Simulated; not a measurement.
# The cost of calculations on Sn7CO16

The system is a supercell of composition Sn7CO16 with a charge of −1 per cell. A run at the HSE06 level (24 atoms, 1×1×1 shifted k mesh) finished in 51 s, on 8 threads of an Arm Neoverse V1, building on an earlier run. Every run below took under a minute.

Cell: 24 atoms, edges of 6.827, 6.827 and 6.476 Å, angles of 90°, 12.58 Å³ per atom. Single points with forces, computed with an electronic-structure code. Settings: a 1×1×1 shifted k mesh; spin-polarised; total moment held. Each run used 8 threads of an Arm Neoverse V1.

| Method | Basis | Gap (eV) | Largest force (eV/Å) | Net moment (μB) | Wall time | Notes |
| --- | --- | --- | --- | --- | --- | --- |
| LDA | PAW (an earlier set), 420 eV | 0.09 | 0.579 | 1.00 | 3.6 s |  |
| PBE | PAW (an earlier set), 550 eV | 0.12 | 0.019 | 1.00 | 4.8 s |  |
| r²SCAN | PAW (an earlier set), 500 eV | 0.20 | 0.487 | 1.00 | 8.0 s |  |
| HSE06 | PAW (an earlier set), 420 eV | 0.72 | 0.961 | 1.00 | 51 s | started from an earlier run; also populations, field gradients and analysis of states |

No ratio to PBE is drawn for r²SCAN or HSE06, since the runs differ in settings. From LDA to HSE06 the gap goes from 0.09 to 0.72 eV. At one k point in this cell, the results of HSE06 may be off.

The HSE06 run was launched with `dft run input.yaml --threads 8 --pin off --max-ram 19783MiB --backend cpu --events-out ev --progress --plain --runs-dir out`.

Each time is the wall time of a single run on a host shared with other jobs, which makes it rough. The times of the program are those of a development build of December 2026. With spin, its times can include a search for a lower state. Gaps lie between the cell's highest filled and lowest empty level on the k mesh. The 1×1×1 mesh is coarse, and a denser one would cost more. The results hold for the settings shown, and need not be converged.
